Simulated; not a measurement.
# CH6FGeNSi at 2 levels of theory: results, times and hardware

CH6FGeNSi has 11 atoms, and is taken here with a charge of −1 and with spin multiplicity 2. A run at the MP2/cc-pVTZ-DK level (251 basis functions) needed 33 s, on 4 threads of an Arm Neoverse V1.

Neighbour distances include: Ge–Si 2.28 Å, Ge–C 2.06 Å, Si–F 1.60 Å, Si–N 1.69 Å. Single points, run with an electronic-structure code. Settings: unrestricted. Each run used 4 threads of an Arm Neoverse V1.
- PBEsol (ANO-RCC-VTZP, 251 functions): 22 s; energy −2582.08477 hartree
- MP2 (cc-pVTZ-DK, 251 functions; 22 frozen orbitals; density fitting; also forces): 33 s; energy −2582.96314 hartree, correlation energy −0.89555 hartree

No ratio is drawn from the two times, since the runs differ in settings.

The MP2/cc-pVTZ-DK run was launched with `dft run in.yaml --threads 4 --pin off --events-out ev --progress --plain --max-ram 10444MiB`.

Times are wall-clock times, each measured once on a shared host, where other jobs can slow it. The program was a development build of December 2026, and later builds may differ in speed. Unless noted, its times include a search for a lower state from other starts. The results hold for the settings shown, and need not be converged.
